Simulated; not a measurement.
# CHSi2: results and run times by method

CHSi2 has 4 atoms, and is taken here as neutral and with spin multiplicity 2. A run at the CCSDT(Q)/cc-pVDZ level (55 basis functions) took 1.8 min, on 1 thread of an Arm Neoverse V2. Every run below took under five minutes.

Neighbour distances: Si–Si 2.24 Å, Si–C 1.68 Å, C–H 1.07 Å. Single points, computed with an electronic-structure code. Settings: cc-pVDZ (55 functions). Each run used 1 thread of an Arm Neoverse V2.

| Method | Energy (hartree) | Correlation energy (hartree) | Wall time | Notes |
| --- | --- | --- | --- | --- |
| PBE | −617.15693 | – | 12 s | unrestricted |
| r²SCAN | −617.41943 | – | 29 s | unrestricted |
| HF | −616.14300 | – | 4.5 s | unrestricted |
| B3LYP | −617.53067 | – | 7.5 s | unrestricted |
| PBE0 | −617.20067 | – | 8.0 s | unrestricted |
| ωB97M-V | −617.43151 | – | 21 s | unrestricted |
| B2PLYP | −617.19554 | – | 15 s | 11 frozen orbitals; unrestricted |
| MP2 | −616.39877 | −0.30095 | 2.6 s | 11 frozen orbitals; restricted open-shell; density fitting; also forces |
| RPA@PBE | −616.59739 | −0.52985 | 14 s | 11 frozen orbitals; unrestricted |
| CCSD(T) | −616.45322 | −0.32354 | 27 s | 11 frozen orbitals; unrestricted |
| CCSDT(Q) | −616.46276 | −0.36490 | 1.8 min | 11 frozen orbitals; restricted open-shell |

No ratio to PBE is drawn for the higher levels, because of different settings or searches for a lower state. Some correlated runs don't start from the lowest Hartree–Fock determinant. ⟨S²⟩ of the unrestricted determinant reaches 1.90, against 0.75 for a pure spin state. The T1 diagnostic reaches 0.085, so coupled cluster is less dependable here than usual.

The CCSDT(Q) run was launched with `dft run in.yaml --threads 1 --pin off --events-out ev --progress --plain --max-ram 2393MiB`.

Times are wall-clock times, each measured once on a host shared with other jobs, which makes it rough. The times of the program are those of a development build of December 2026. Unless noted, its times include a search for a lower state from other starts. Results belong to these settings; their convergence is not shown here.
